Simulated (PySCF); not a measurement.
# Timings for C8H12: PBE, PBE0 and more

C8H12 (SMILES C=C(CC)C1C2CC21) has 20 atoms, and is taken here as neutral and with spin multiplicity 1. An NMR calculation at the PBE0/pcSseg-1 level (196 basis functions) finished in 27 s in PySCF, on 1 thread of an Arm Neoverse V2.

Neighbour distances: C–C 1.32 to 1.53 Å, C–H 1.07 to 1.09 Å. NMR calculations, computed with PySCF 2.14.0 (with in-house routines). Settings: density fitting. Each one ran with 1 thread of an Arm Neoverse V2.

| Method | Basis | Mean C shielding (ppm) | Mean H shielding (ppm) | HOMO–LUMO gap (eV) | Wall time | Notes |
| --- | --- | --- | --- | --- | --- | --- |
| PBE | ANO-RCC-VDZP (172 functions) | 136.9 | 29.59 | 5.21 | 1.9 min |  |
| B97-2 | STO-3G (52 functions) | 190.4 | 31.27 | 8.63 | 6.3 s | continuum solvent, cyclohexane |
| PBE0 | pcSseg-1 (196 functions) | 135.2 | 29.69 | 7.44 | 27 s | also field gradients |

No ratio to PBE/ANO-RCC-VDZP is drawn for B97-2/STO-3G or PBE0/pcSseg-1, since the runs differ in settings.

Times are wall-clock times, each measured once on a shared host, where other jobs can slow it. The results hold for the settings shown, and need not be converged.
